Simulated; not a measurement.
# Timings for SiNH3OCl: r²SCAN, CCSD(T) and more

SiNH3OCl (SMILES N=[Si]([OH2+])Cl) has 7 atoms, and is taken here with a charge of +1 and with spin multiplicity 1. A run at the CCSD(T)/def2-TZVP level (154 basis functions) finished in 67 s, on 1 thread of an Intel Xeon at 2.5 GHz (Skylake/Cascade Lake). Every run below took under five minutes.

Neighbour distances include: Si–Cl 1.93 Å, Si–O 1.94 Å, Si–N 1.60 Å, O–H 0.97 Å. Single points, run with an electronic-structure code. Each one ran with 1 thread of an Intel Xeon at 2.5 GHz (Skylake/Cascade Lake).

| Method | Basis | Energy (hartree) | HOMO–LUMO gap (eV) | Wall time | Notes |
| --- | --- | --- | --- | --- | --- |
| r²SCAN-D4 | def2-SVP (79 functions) | −880.75140 | 4.26 | 3.3 s | no search from other starts |
| HF | STO-3G (31 functions) | −869.27265 | – | 0.55 s |  |

No ratio is drawn from the two times, since the runs differ in settings.

Another geometry was used too. Neighbour distances include: Si–Cl 1.99 Å, Si–O 1.80 Å, Si–N 1.56 Å, O–H 0.97 to 0.98 Å. Single point, computed with an electronic-structure code. Settings: def2-TZVP (154 functions). CCSD(T) (12 frozen orbitals) took 67 s on 1 thread of an Intel Xeon at 2.5 GHz (Skylake/Cascade Lake). Result: energy −880.12973 hartree, correlation energy −0.79365 hartree.

The CCSD(T)/def2-TZVP run was launched with `dft run input.yaml --threads 1 --pin off --max-ram 2610MiB --events-out events.jsonl --progress --plain --runs-dir runs`.

Each time is the wall time of a single run on a shared host, where other jobs can slow it. The times of the program are those of a development build of December 2026. Unless noted, its times include a search for a lower state from other starts. Results belong to these settings; their convergence is not shown here.
